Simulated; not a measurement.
# Timings for CH4BrGa: LDA and PBE0

CH4BrGa has 7 atoms, and is taken here as neutral and with spin multiplicity 1. A run at the PBE0-D4/def2-TZVP level needed 16 s, on 4 threads of an Arm Neoverse V1. Every run below took under a minute.

Neighbour distances at the start: Ga–Br 2.39 Å, Ga–C 1.92 Å, Ga–H 1.56 Å, C–H 1.09 to 1.11 Å. Geometry optimisation, run with an electronic-structure code. Settings: def2-SVP (98 functions). LDA took 6.0 s on 2 threads of an Arm Neoverse V2. Result: energy −4531.99491 hartree, dipole 2.30 D.

Another geometry was used too. Neighbour distances: Ga–C 1.78 Å, Br–H 1.42 Å, Ga–H 1.54 Å, C–H 1.09 Å. No bond of normal length joins CH3Ga and HBr, which come within 9.43 Å. The geometry need not be a minimum. Single point with forces, computed with an electronic-structure code. Settings: def2-TZVP; no search from other starts. PBE0-D4 took 16 s on 4 threads of an Arm Neoverse V1. Result: energy −4538.84452 hartree.

The PBE0-D4/def2-TZVP run was launched with `dft run in.yaml --threads 4 --pin off --events-out ev --progress --plain --max-ram 9574MiB`.

Times are wall-clock times, each measured once on a host shared with other jobs, which makes it rough. The times of the program are those of a development build of December 2026. Unless noted, its times include a search for a lower state from other starts. Results belong to these settings; their convergence is not shown here.
